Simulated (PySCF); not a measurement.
# What WP04 and PBE0 cost for C5H8OS

C5H8OS (SMILES CS(=O)C1C2CC21) has 15 atoms, and is taken here as neutral and with spin multiplicity 1. An NMR calculation at the PBE0/pcSseg-1 level (166 basis functions) finished in 20 s in PySCF, on 1 thread of an Arm Neoverse V1. Every run below took under a minute.

Neighbour distances: S–O 1.46 Å, C–S 1.85 Å, C–C 1.49 to 1.50 Å, C–H 1.07 to 1.09 Å. NMR calculations with field gradients, computed with PySCF 2.14.0 (with in-house routines). Settings: density fitting. Each one ran with 1 thread of an Arm Neoverse V1.

| Method | Basis | Mean C shielding (ppm) | Mean H shielding (ppm) | HOMO–LUMO gap (eV) | Wall time |
| --- | --- | --- | --- | --- | --- |
| PBE0 | pcSseg-1 (166 functions) | 152.6 | 29.62 | 7.27 | 20 s |
| WP04 | 6-31G (83 functions) | 157.5 | 31.26 | 6.28 | 9.2 s |

No cost ratio is given, since the runs differ in settings.

Times are wall-clock times, each measured once on a shared host, where other jobs can slow it. Results belong to these settings; their convergence is not shown here.
